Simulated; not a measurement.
# Ag3Cu5O4: results and run times by method

The system is a periodic cell of composition Ag3Cu5O4. A run at the HSE06 level (48 atoms, 1×1×1 shifted k mesh) took 9.6 min, on 8 threads of an AMD EPYC 7R43 (Zen 3). Every run below took under ten minutes.

Cell: 48 atoms, space group P1, edges of 8.816 Å, angles of 90°, 14.28 Å³ per atom. Single point with forces, populations and analysis of states, run with an electronic-structure code. Settings: plane waves to 420 eV with PAW; a 1×1×1 shifted k mesh; no spin polarisation; symmetry off. HSE06 took 9.6 min on 8 threads of an AMD EPYC 7R43 (Zen 3). Result: gap 2.28 eV, largest force 0.132 eV/Å.

At one k point in this cell, the results of HSE06 may be off.

Starting cell: 48 atoms, space group P1, edges of 8.813 Å, angles of 90°, 14.26 Å³ per atom. Relaxation of the atoms and part of the cell, computed with an electronic-structure code. Further output: populations. Settings: plane waves to 420 eV with PAW; a 1×1×1 shifted k mesh; no spin polarisation; symmetry off. PBEsol took 3.1 min on 8 threads of an AMD EPYC 7R43 (Zen 3). Result: relaxed volume 14.28 Å³/atom, gap 0.89 eV.

The HSE06 run was launched with `dft run in.yaml --threads 8 --pin off --max-ram 15200MiB --runs-dir r --events-out ev --progress --plain`.

Each time is the wall time of a single run on a shared host, where other jobs can slow it. The program was a development build of December 2026, and later builds may differ in speed. Gaps are read on the k mesh, which can miss the band edges. The 1×1×1 mesh is coarse, and a denser one would cost more. The results hold for the settings shown, and need not be converged.
